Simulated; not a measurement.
# What PBE and PBE0 cost for B16N16H36

B16N16H36 has 68 atoms, and is taken here with a charge of +1 and with spin multiplicity 2. A run at the PBE0-D4/def2-SVP level (628 basis functions) took 19 s, on one NVIDIA H100 GPU and 2 threads of an AMD EPYC 7R13 (Zen 3).

Neighbour distances: B–N 1.56 to 1.64 Å, N–H 1.02 to 1.03 Å, B–H 1.22 to 1.23 Å. Single points, computed with an electronic-structure code. Settings: def2-SVP (628 functions); unrestricted; no search from other starts; density fitting. Each one ran with one NVIDIA H100 GPU and 2 threads of an AMD EPYC 7R13 (Zen 3).
- PBE-D4 (started from an earlier run): 13 s; energy −1293.74453 hartree
- PBE0-D4: 19 s; energy −1293.92954 hartree

No cost ratio is given, since the runs differ in settings.

The PBE0-D4 run was launched with `dft run in.yaml --threads 2 --pin off --events-out ev --progress --plain --max-ram 32768MiB --backend cuda --devices 0, --max-vram 18GiB`.

Each time is the wall time of a single run on a shared host, where other jobs can slow it. Other jobs may have used the GPU too. The times of the program are those of a development build of December 2026. Results belong to these settings; their convergence is not shown here.
